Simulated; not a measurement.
What PBE and PBE0 cost for CH5InS

CH5InS has 8 atoms, and is taken here with a charge of −1 and with spin multiplicity 2. A run at the PBE0-D4/def2-TZVPD level (184 basis functions) finished in 7.0 s, on 4 threads of an Arm Neoverse N1, building on an earlier run.

Neighbour distances: In–S 2.40 Å, C–S 1.84 Å, In–H 1.72 Å, C–H 1.09 Å. Single points, run with an electronic-structure code. Settings: def2-TZVPD (184 functions); unrestricted; no search from other starts; core potential; started from an earlier run. Each one ran with 4 threads of an Arm Neoverse N1.

Method     Energy (hartree)  Wall time
PBE-D4     −629.25280        6.0 s
r²SCAN-D4  −629.49914        11 s
PBE0-D4    −629.29304        7.0 s

No ratio to PBE-D4 is drawn for r²SCAN-D4 or PBE0-D4, because of a start from an earlier run. The highest filled level lies above zero in at least one run, where the extra charge is then held only by the finite basis.

The PBE0-D4 run was launched with:
    dft run in.yaml --threads 4 --pin off --events-out ev --progress --plain --max-ram 3916MiB

Each time is the wall time of a single run on a host shared with other jobs, which makes it rough. The program was a development build of December 2026, and later builds may differ in speed. The results hold for the settings shown, and need not be converged.
